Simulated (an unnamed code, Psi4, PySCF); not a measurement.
# How long does CCSD(T) take for CCl4?

CCl4 has 5 atoms, and is taken here as neutral and with spin multiplicity 1. A run at the CCSD(T)/cc-pV(Q+d)Z level (311 basis functions) took 5.5 s in the unnamed code, on one NVIDIA H100 GPU and 5 threads of an AMD EPYC 7R13 (Zen 3).

Neighbour distances: C–Cl 1.77 Å. Single points, run with the unnamed code.

| Method | Basis | Energy (hartree) | Correlation energy (hartree) | HOMO–LUMO gap (eV) | Wall time | Hardware | Notes |
| --- | --- | --- | --- | --- | --- | --- | --- |
| LDA | STO-3G (41 functions) | −1851.89179 | – | – | 0.58 s | 1 thread, AMD EPYC 7R13 (Zen 3) |  |
| PBE | STO-3G (41 functions) | −1857.49837 | – | 5.97 | 0.85 s | 1 thread, AMD EPYC 7R13 (Zen 3) |  |
| r²SCAN | STO-3G (41 functions) | −1858.31149 | – | – | 2.0 s | 1 thread, AMD EPYC 7R13 (Zen 3) |  |
| HF | STO-3G (41 functions) | −1855.67194 | – | – | 0.51 s | 1 thread, AMD EPYC 7R13 (Zen 3) | unrestricted |
| B3LYP | STO-3G (41 functions) | −1858.32136 | – | – | 0.97 s | 1 thread, AMD EPYC 7R13 (Zen 3) |  |
| PBE0 | STO-3G (41 functions) | −1857.78489 | – | 8.83 | 0.91 s | 1 thread, AMD EPYC 7R13 (Zen 3) |  |
| ωB97M-V | STO-3G (41 functions) | −1858.56276 | – | 13.60 | 4.0 s | 1 thread, AMD EPYC 7R13 (Zen 3) |  |
| B2PLYP | STO-3G (41 functions) | −1857.64012 | – | – | 1.2 s | 1 thread, AMD EPYC 7R13 (Zen 3) | 21 frozen orbitals |
| RPA@PBE | STO-3G (41 functions) | −1855.84517 | −0.19296 | – | 1.3 s | 1 thread, AMD EPYC 7R13 (Zen 3) | 21 frozen orbitals |
| MRCISD+Q(8,8) | STO-3G (41 functions) | −1855.79204 | – | – | 6.0 s | 1 thread, AMD EPYC 7R13 (Zen 3) | frozen core |
| SC-NEVPT2(8,8) | STO-3G (41 functions) | −1855.78643 | – | – | 4.5 s | 1 thread, AMD EPYC 7R13 (Zen 3) | frozen core |
| CCSD(T) | STO-3G (41 functions) | −1855.79143 | −0.11949 | – | 0.54 s | 1 thread, AMD EPYC 7R13 (Zen 3) | 21 frozen orbitals |
| CCSD(T) | cc-pV(Q+d)Z (311 functions) | −1877.05376 | −1.11800 | – | 5.5 s | 1 × NVIDIA H100 + 5 threads, AMD EPYC 7R13 (Zen 3) | 21 frozen orbitals |
| BCCD(T) | STO-3G (41 functions) | −1855.79146 | −0.11952 | – | 0.64 s | 1 thread, AMD EPYC 7R13 (Zen 3) | 21 frozen orbitals |
| CCSDT(Q) | STO-3G (41 functions) | −1855.79212 | −0.12017 | – | 2.5 s | 1 thread, AMD EPYC 7R13 (Zen 3) | 21 frozen orbitals |
| CCSDTQ | STO-3G (41 functions) | −1855.79213 | −0.12018 | – | 78 s | 1 thread, AMD EPYC 7R13 (Zen 3) | 21 frozen orbitals |
| full CI | STO-3G (41 functions) | −1855.79213 | – | – | 24 s | 1 thread, AMD EPYC 7R13 (Zen 3) | 21 frozen orbitals |

At the same numerical settings on the same kind of machine, SC-NEVPT2(8,8)/STO-3G took about 2.2 times as long as r²SCAN/STO-3G, CCSDTQ/STO-3G about 39 times and full CI/STO-3G about 12 times. No ratio to r²SCAN/STO-3G is drawn for some of the others, because of different hardware or settings or a very short run. CCSDTQ/STO-3G lies 0.70 millihartree below CCSD(T)/STO-3G.

Neighbour distances: C–Cl 1.77 Å. Single points, computed with PySCF 2.14.0.

| Method | Basis | Energy (hartree) | Correlation energy (hartree) | HOMO–LUMO gap (eV) | Hardware | Notes |
| --- | --- | --- | --- | --- | --- | --- |
| PBE | def2-SVP (86 functions) | −1877.47334 | – | 5.51 | 1 thread, Arm Neoverse V2 |  |
| r²SCAN | def2-SVP (86 functions) | −1878.13306 | – | 5.95 | 1 thread, Arm Neoverse V2 |  |
| HF | def2-SVP (86 functions) | −1875.20009 | – | 16.14 | 1 thread, Intel Xeon at 2.5 GHz (Skylake/Cascade Lake) | also forces |
| B3LYP | def2-SVP (86 functions) | −1878.31278 | – | 7.59 | 1 thread, Arm Neoverse V2 |  |
| B2PLYP | def2-SVP (86 functions) | −1877.63381 | – | – | 1 thread, Arm Neoverse V2 | 21 frozen orbitals |
| MP2 | def2-TZVP (179 functions) | −1876.79991 | −0.91481 | – | 1 thread, Intel Xeon at 2.5 GHz (Skylake/Cascade Lake) | 21 frozen orbitals; also forces |
| G₀W₀@PBE | pcseg-1 (86 functions) | – | – | 11.39 | 1 thread, Arm Neoverse V1 |  |
| CCSD(T) | def2-SVP (86 functions) | −1875.94462 | −0.74452 | – | 1 thread, Arm Neoverse V2 | 21 frozen orbitals |

The GW gap is that between quasiparticle levels.

Another geometry was used too. Neighbour distances: C–Cl 1.76 Å. Single points, run with Psi4 1.11. Settings: def2-SVP (86 functions). Each run used 1 thread of an Intel Xeon at 2.5 GHz (Skylake/Cascade Lake).

| Method | Energy (hartree) | Correlation energy (hartree) | HOMO–LUMO gap (eV) | Notes |
| --- | --- | --- | --- | --- |
| PBE | −1877.47277 | – | 5.59 | also forces |
| r²SCAN | −1878.13239 | – | 6.03 |  |
| HF | −1875.20006 | – | 16.23 | also forces |
| ωB97M-V | −1878.17879 | – | 12.87 |  |
| B2PLYP | −1877.63348 | – | – | 21 frozen orbitals; density fitting for correlation |
| MP2 | −1875.88202 | −0.68196 | – | 21 frozen orbitals |
| MP3 | −1875.91806 | −0.71800 | – | 21 frozen orbitals |
| CCSD(T) | −1875.94425 | −0.74419 | – | 21 frozen orbitals |

MP2 gives 92 % of the correlation energy of CCSD(T).

Neighbour distances at the start: C–Cl 1.79 Å. Geometry optimisations, computed with the unnamed code.

| Method | Basis | Energy (hartree) | Wall time | Hardware | Notes |
| --- | --- | --- | --- | --- | --- |
| PBE-D4 | def2-SVP (86 functions) | −1877.48247 | 7.7 s | 2 threads, Arm Neoverse N1 |  |
| r²SCAN-D4 | def2-TZVPP (199 functions) | −1878.81097 | 8.2 s | 4 threads, Intel Xeon 6975P-C (Granite Rapids) |  |
| B3LYP-D4 | def2-TZVPP (199 functions) | −1879.01450 | 9.2 s | 4 threads, Intel Xeon 6975P-C (Granite Rapids) |  |
| B2PLYP | def2-TZVPP (199 functions) | −1878.39758 | 60 s | 4 threads, Arm Neoverse V1 | 21 frozen orbitals |

No ratio to PBE-D4/def2-SVP is drawn for r²SCAN-D4/def2-TZVPP, B3LYP-D4/def2-TZVPP or B2PLYP/def2-TZVPP, since the runs differ in hardware and settings.

The CCSD(T)/cc-pV(Q+d)Z run was launched with `dft run in.yaml --threads 5 --pin off --events-out ev --progress --plain --max-ram 130560MiB --backend cuda --devices 0, --max-vram 75GiB`.

Times are wall-clock times, each measured once on a shared host, where other jobs can slow it. The unnamed code was a development build of December 2026, and later builds may differ in speed. Unless noted, its times include a search for a lower state from other starts. The results hold for the settings shown, and need not be converged.
